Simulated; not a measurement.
# How long does CCSD(T) take for SiNO?

SiNO (SMILES N#[Si][O-]) has 3 atoms, and is taken here with a charge of −1 and with spin multiplicity 1. A run at the CCSD(T)/def2-TZVPPD level (125 basis functions) needed 6.6 s, on 1 thread of an Arm Neoverse V1. Every run below took under ten seconds.

Neighbour distances: Si–O 1.57 Å, Si–N 1.58 Å. Single points, computed with an electronic-structure code. Each run used 1 thread of an Arm Neoverse V1.

| Method | Basis | Energy (hartree) | Correlation energy (hartree) | HOMO–LUMO gap (eV) | Wall time | Notes |
| --- | --- | --- | --- | --- | --- | --- |
| PBE0 | def2-TZVPD (120 functions) | −419.27151 | – | 4.25 | 2.2 s | also forces |
| CCSD(T) | def2-TZVPPD (125 functions) | −418.87448 | −0.60933 | – | 6.6 s | 7 frozen orbitals |

No ratio is drawn from the two times, since the runs differ in settings.

Another geometry was used too. Neighbour distances: Si–O 1.53 Å, Si–N 1.57 Å. Single point, computed with an electronic-structure code. Settings: def2-SVPD (67 functions); no search from other starts. r²SCAN-D4 took 1.3 s on 1 thread of an Arm Neoverse V1. Result: energy −419.19699 hartree.

The CCSD(T)/def2-TZVPPD run was launched with `dft run input.yaml --threads 1 --pin off --max-ram 2610MiB --events-out events.jsonl --progress --plain --runs-dir runs`.

Each time is the wall time of a single run on a host shared with other jobs, which makes it rough. The program was a development build of December 2026, and later builds may differ in speed. Unless noted, its times include a search for a lower state from other starts. The results hold for the settings shown, and need not be converged.
